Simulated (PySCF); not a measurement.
# How long does PBE0 take for C2H3F5S?

C2H3F5S (SMILES C=CS(F)(F)(F)(F)F) has 11 atoms, and is taken here as neutral and with spin multiplicity 1. An NMR calculation at the PBE0/pcSseg-2 level (337 basis functions) finished in 2.6 min in PySCF, on 2 threads of an Intel Xeon at 2.5 GHz. Every run below took under five minutes.

Neighbour distances: S–F 1.58 to 1.60 Å, C–S 1.79 Å, C–C 1.32 Å, C–H 1.08 Å. NMR calculations, run with PySCF 2.14.0 (with in-house routines). Settings: pcSseg-2 (337 functions); density fitting. Each one ran with 2 threads of an Intel Xeon at 2.5 GHz.

| Method | Mean C shielding (ppm) | Mean H shielding (ppm) | HOMO–LUMO gap (eV) | Wall time | Notes |
| --- | --- | --- | --- | --- | --- |
| KT3 | 47.9 | 25.47 | 5.68 | 2.8 min |  |
| B97-2 | 41.3 | 25.30 | 7.59 | 2.1 min |  |
| PBE0 | 38.8 | 25.12 | 7.92 | 2.6 min | also field gradients |
| ωB97X-D | 37.7 | 25.22 | 11.66 | 3.0 min |  |

With matching settings and hardware, ωB97X-D took about 1.1 times as long as KT3. No ratio to KT3 is drawn for PBE0, since the runs differ in settings.

Each time is the wall time of a single run on a host shared with other jobs, which makes it rough. Results belong to these settings; their convergence is not shown here.
